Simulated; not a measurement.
# What PBE and B3LYP cost for C9H10O2Ru

C9H10O2Ru has 22 atoms, and is taken here with a charge of +1 and with spin multiplicity 2. A run at the B3LYP-D4/def2-TZVP level (441 basis functions) needed 8.6 s, on one NVIDIA H100 GPU and 2 threads of an AMD EPYC 7R13 (Zen 3), building on an earlier run. Every run below took under a minute.

Neighbour distances: Ru–C 1.85 to 2.31 Å, C–O 1.17 Å, C–C 1.43 to 1.52 Å, C–H 1.10 to 1.11 Å. Single points, computed with an electronic-structure code. Settings: def2-TZVP (441 functions); unrestricted; no search from other starts; density fitting; core potential. Each one ran with one NVIDIA H100 GPU and 2 threads of an AMD EPYC 7R13 (Zen 3).

| Method | Energy (hartree) | Wall time | Notes |
| --- | --- | --- | --- |
| PBE-D4 | −593.78660 | 7.5 s | started from an earlier run |
| r²SCAN-D4 | −594.10948 | 12 s | started from an earlier run |
| HF | −590.39337 | 7.0 s | started from an earlier run |
| B3LYP-D4 | −594.37778 | 8.6 s | started from an earlier run |
| HSE06-D4 | −593.71116 | 10 s | started from an earlier run |
| PBE0-D4 | −593.73852 | 14 s |  |

No ratio to PBE-D4 is drawn for the higher levels, because of different settings or a start from an earlier run.

The B3LYP-D4 run was launched with `dft run in.yaml --threads 2 --pin off --events-out ev --progress --plain --max-ram 32768MiB --backend cuda --devices 0, --max-vram 18GiB`.

Times are wall-clock times, each measured once on a shared host, where other jobs can slow it. Other jobs may have used the GPU too. The times of the program are those of a development build of December 2026. Results belong to these settings; their convergence is not shown here.
